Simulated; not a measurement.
# Timings for CH6O2SiSn: PBE, CCSD(T) and more

CH6O2SiSn (SMILES O[CH]1[SiH2][SnH]1[OH]) has 11 atoms, and is taken here as neutral and with spin multiplicity 1. A run at the CCSD(T)/def2-TZVPP level (269 basis functions) needed 6.8 min, on 4 threads of an Arm Neoverse V1. Every run below took under ten minutes.

Neighbour distances include: Sn–Si 2.49 Å, Sn–O 1.97 Å, Sn–C 2.24 Å, Si–C 1.89 Å. Single points, computed with an electronic-structure code. Settings: core potential. Each one ran with 4 threads of an Arm Neoverse V1.

| Method | Basis | Energy (hartree) | Correlation energy (hartree) | HOMO–LUMO gap (eV) | Dipole (D) | Wall time | Notes |
| --- | --- | --- | --- | --- | --- | --- | --- |
| PBE-D4 | def2-TZVPP (269 functions) | −695.64125 | – | 2.93 | 1.31 | 3.5 s | also forces |
| r²SCAN-D4 | def2-TZVPP (269 functions) | −695.95335 | – | 3.35 | 1.38 | 7.0 s | also forces |
| PBE0-D4 | def2-TZVPP (269 functions) | −695.67609 | – | 4.83 | – | 4.3 s |  |
| ωB97M-V | def2-TZVPP (269 functions) | −695.85111 | – | 8.58 | 1.44 | 17 s | also forces |
| ωB97X-V | def2-TZVPP (269 functions) | −695.86252 | – | 8.94 | – | 11 s |  |
| B2PLYP | def2-TZVPP (269 functions) | −695.52553 | – | – | – | 8.5 s | 12 frozen orbitals |
| MP2 | def2-QZVPP (503 functions) | −694.78730 | −1.37812 | – | – | 30 s | 12 frozen orbitals |
| CCSD(T) | def2-TZVPP (269 functions) | −694.56010 | −1.17114 | – | – | 6.8 min | 12 frozen orbitals |

At the same numerical settings on the same kind of machine, r²SCAN-D4/def2-TZVPP took about 2.0 times as long as PBE-D4/def2-TZVPP, and ωB97M-V/def2-TZVPP about 4.8 times. No ratio to PBE-D4/def2-TZVPP is drawn for the other higher levels, since the runs differ in settings.

The CCSD(T)/def2-TZVPP run was launched with `dft run in.yaml --threads 4 --pin off --events-out ev --progress --plain --max-ram 10444MiB`.

Times are wall-clock times, each measured once on a shared host, where other jobs can slow it. The program was a development build of December 2026, and later builds may differ in speed. Unless noted, its times include a search for a lower state from other starts. The results hold for the settings shown, and need not be converged.
